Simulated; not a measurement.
# How long does CCSDT(Q) take for CFSi?

CFSi has 3 atoms, and is taken here with a charge of +1 and with spin multiplicity 1. A run at the CCSDT(Q)/cc-pVTZ level (94 basis functions) finished in 11 s, on one NVIDIA H100 GPU and 2 threads of an AMD EPYC 7R13 (Zen 3).

Neighbour distances: Si–C 1.69 Å, C–F 1.28 Å. Single points, computed with an electronic-structure code.

| Method | Basis | Energy (hartree) | Correlation energy (hartree) | Wall time | Hardware | Notes |
| --- | --- | --- | --- | --- | --- | --- |
| PBE | cc-pVTZ (94 functions) | −426.73536 | – | 7.0 s | 1 thread, AMD EPYC 7R13 (Zen 3) | unrestricted |
| r²SCAN | cc-pVTZ (94 functions) | −426.93088 | – | 11 s | 1 thread, AMD EPYC 7R13 (Zen 3) | unrestricted; also forces |
| HF | cc-pVTZ (94 functions) | −425.86352 | – | 3.6 s | 1 thread, AMD EPYC 7R13 (Zen 3) | unrestricted |
| B3LYP | cc-pVTZ (94 functions) | −427.03853 | – | 7.0 s | 1 thread, AMD EPYC 7R13 (Zen 3) | unrestricted |
| BHLYP | cc-pVTZ (94 functions) | −426.96301 | – | 12 s | 1 thread, AMD EPYC 7R13 (Zen 3) | unrestricted |
| ωB97M-V | cc-pVTZ (94 functions) | −426.96795 | – | 17 s | 1 thread, AMD EPYC 7R13 (Zen 3) | unrestricted; also forces |
| B2PLYP | cc-pVTZ (94 functions) | −426.81525 | – | 16 s | 1 thread, AMD EPYC 7R13 (Zen 3) | 7 frozen orbitals; unrestricted |
| RPA@PBE | cc-pVTZ (94 functions) | −426.54684 | −0.72542 | 11 s | 1 thread, AMD EPYC 7R13 (Zen 3) | 7 frozen orbitals; unrestricted |
| CCSD(T) | cc-pVTZ (94 functions) | −426.31390 | −0.49493 | 12 s | 1 thread, AMD EPYC 7R13 (Zen 3) | 7 frozen orbitals; also forces |
| CCSD(T) | def2-QZVPP (184 functions) | −426.36347 | −0.52637 | 20 s | 1 thread, Arm Neoverse V2 | 7 frozen orbitals |
| CCSDT(Q) | cc-pVTZ (94 functions) | −426.32188 | −0.50291 | 11 s | 1 × NVIDIA H100 + 2 threads, AMD EPYC 7R13 (Zen 3) | 7 frozen orbitals |

No ratio to PBE/cc-pVTZ is drawn for the higher levels, because of different hardware or settings or searches for a lower state. ⟨S²⟩ of the unrestricted determinant reaches 1.01, against 0.00 for a pure spin state. CCSDT(Q)/cc-pVTZ lies 7.98 millihartree below CCSD(T)/cc-pVTZ.

The CCSDT(Q)/cc-pVTZ run was launched with `dft run in.yaml --threads 2 --pin off --events-out ev --progress --plain --max-ram 24576MiB --backend cuda --devices 0, --max-vram 18GiB`.

Times are wall-clock times, each measured once on a host shared with other jobs, which makes it rough. Other jobs may have used the GPU too. The program was a development build of December 2026, and later builds may differ in speed. Unless noted, its times include a search for a lower state from other starts. Results belong to these settings; their convergence is not shown here.
